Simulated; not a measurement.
# How long does r²SCAN take for C2H6AgClSi?

C2H6AgClSi (SMILES C[Si+](C)[Ag-][Cl]) has 11 atoms, and is taken here as neutral and with spin multiplicity 1. A run at the r²SCAN-D4/def2-SVP level (125 basis functions) needed 4.8 s, on 2 threads of an Intel Xeon at 2.5 GHz (Skylake/Cascade Lake). Every run below took under ten seconds.

Neighbour distances: Ag–Cl 2.26 Å, Ag–Si 2.45 Å, Si–C 1.92 Å, C–H 1.09 Å. Single points, run with an electronic-structure code. Each run used 2 threads of an Intel Xeon at 2.5 GHz (Skylake/Cascade Lake).

| Method | Basis | Energy (hartree) | Wall time | Notes |
| --- | --- | --- | --- | --- |
| r²SCAN-D4 | def2-SVP (125 functions) | −976.17041 | 4.8 s | no search from other starts; core potential |
| HF | STO-3G (61 functions) | −5965.12636 | 1.9 s |  |

No cost ratio is given, since the runs differ in settings.

The r²SCAN-D4/def2-SVP run was launched with `dft run input.yaml --threads 2 --pin off --max-ram 4350MiB --events-out events.jsonl --progress --plain --runs-dir runs`.

Times are wall-clock times, each measured once on a host shared with other jobs, which makes it rough. The program was a development build of December 2026, and later builds may differ in speed. Unless noted, its times include a search for a lower state from other starts. Results belong to these settings; their convergence is not shown here.
